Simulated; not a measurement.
# AlSnH2ClF at 4 levels of theory: results, times and hardware

AlSnH2ClF (SMILES [F][Al]([Cl])[SnH2-]) has 6 atoms, and is taken here with a charge of −1 and with spin multiplicity 1. A run at the CCSD(T)/def2-SVPD level (122 basis functions) needed 19 s, on 2 threads of an Intel Xeon Platinum 8375C (Ice Lake).

Neighbour distances: Al–Sn 2.66 Å, Al–Cl 2.21 Å, Al–F 1.71 Å, Sn–H 1.79 Å. Single points, computed with an electronic-structure code. Settings: core potential. Hardware for each run: 2 threads of an Intel Xeon Platinum 8375C (Ice Lake).
- PBE0 (def2-TZVPD, 203 functions; also forces): 7.5 s; energy −1017.90430 hartree, HOMO–LUMO gap 4.38 eV
- MP2 (def2-TZVPPD, 229 functions; 15 frozen orbitals): 8.4 s; energy −1016.49492 hartree, correlation energy −0.86444 hartree
- CCSD(T) (def2-SVPD, 122 functions; 15 frozen orbitals): 19 s; energy −1015.85850 hartree, correlation energy −0.58910 hartree

No ratio to PBE0/def2-TZVPD is drawn for MP2/def2-TZVPPD or CCSD(T)/def2-SVPD, since the runs differ in settings.

Another geometry was used too. Neighbour distances: Al–Sn 2.58 Å, Al–Cl 2.12 Å, Al–F 1.70 Å, Sn–H 1.81 Å. Single point, run with an electronic-structure code. Settings: def2-SVPD (122 functions); no search from other starts; core potential. r²SCAN-D4 took 3.6 s on 2 threads of an Intel Xeon Platinum 8375C (Ice Lake). Result: energy −1017.88325 hartree, HOMO–LUMO gap 3.67 eV.

The CCSD(T)/def2-SVPD run was launched with `dft run input.yaml --threads 2 --pin off --max-ram 4350MiB --events-out events.jsonl --progress --plain --runs-dir runs`.

Times are wall-clock times, each measured once on a shared host, where other jobs can slow it. The times of the program are those of a development build of December 2026. Unless noted, its times include a search for a lower state from other starts. Results belong to these settings; their convergence is not shown here.
